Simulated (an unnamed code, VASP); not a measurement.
# BaWO3: results and run times by method

The system is a crystal of composition BaWO3. A run at the r²SCAN level (5 atoms, 8×8×8 k mesh) finished in 8.5 s in the unnamed code, on 1 thread of an Arm Neoverse V2.

Cell: 5 atoms, space group Pm-3m, edges of 4.164 Å, angles of 90°, 14.44 Å³ per atom. Single points with forces and stress, run with the unnamed code. Settings: an 8×8×8 k mesh; no spin polarisation. Each run used 1 thread of an Arm Neoverse V2.

| Method | Basis | Gap (eV) | Pressure (GPa) | Wall time | Notes |
| --- | --- | --- | --- | --- | --- |
| PBE | PAW, 420 eV | none | −11.5 | 3.8 s | also populations |
| r²SCAN | PAW, 500 eV | none | −15.1 | 8.5 s |  |

No ratio is drawn from the two times, since the runs differ in settings.

The starting cell is the same as above. Relaxation of cell and atoms, computed with VASP 6.6.1. Settings: plane waves to 600 eV with PAW (Ba_sv, O, W_sv); a 7×7×7 k mesh; no spin polarisation; r²SCAN. Result: relaxed volume 13.38 Å³/atom, no gap.

The r²SCAN (unnamed code) run was launched with `dft run input.yaml --threads 1 --pin off --max-ram 2560MiB --backend cpu --events-out ev --progress --plain --runs-dir out`.

Times are wall-clock times, each measured once on a shared host, where other jobs can slow it. The times of the unnamed code are those of a development build of December 2026. Results belong to these settings; their convergence is not shown here.
